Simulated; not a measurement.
# How long does PBE0 take for AlPH4ClF?

AlPH4ClF has 8 atoms, and is taken here as neutral and with spin multiplicity 1. A geometry optimisation at the PBE0-D4/6-31G* level (80 basis functions) took 57 s, on 1 thread of an Arm Neoverse V2.

Neighbour distances at the start include: Al–Cl 2.09 Å, Al–P 2.29 Å, Al–F 1.66 Å, P–H 1.43 Å. No bond of normal length joins AlPH2ClF and H2, which come within 2.53 Å. Geometry optimisation, computed with an electronic-structure code. Settings: def2-SVP (88 functions). CAM-B3LYP took 2.2 min on 2 threads of an AMD EPYC 7571. Result: energy −1145.94335 hartree, dipole 1.07 D.

Neighbour distances at the start include: Al–Cl 2.10 Å, Al–P 2.29 Å, Al–F 1.65 Å, P–H 1.42 Å. No bond of normal length joins AlPH2ClF and H2, which come within 2.50 Å. Geometry optimisation, run with an electronic-structure code. Settings: 6-31G* (80 functions). PBE0-D4 took 57 s on 1 thread of an Arm Neoverse V2. Result: energy −1145.81189 hartree, dipole 1.29 D.

The PBE0-D4/6-31G* run was launched with `dft run input.yaml --threads 1 --pin off --max-ram 2048MiB --backend cpu --events-out ev --progress --plain --runs-dir out`.

Each time is the wall time of a single run on a host shared with other jobs, which makes it rough. The program was a development build of December 2026, and later builds may differ in speed. Unless noted, its times include a search for a lower state from other starts. The results hold for the settings shown, and need not be converged.
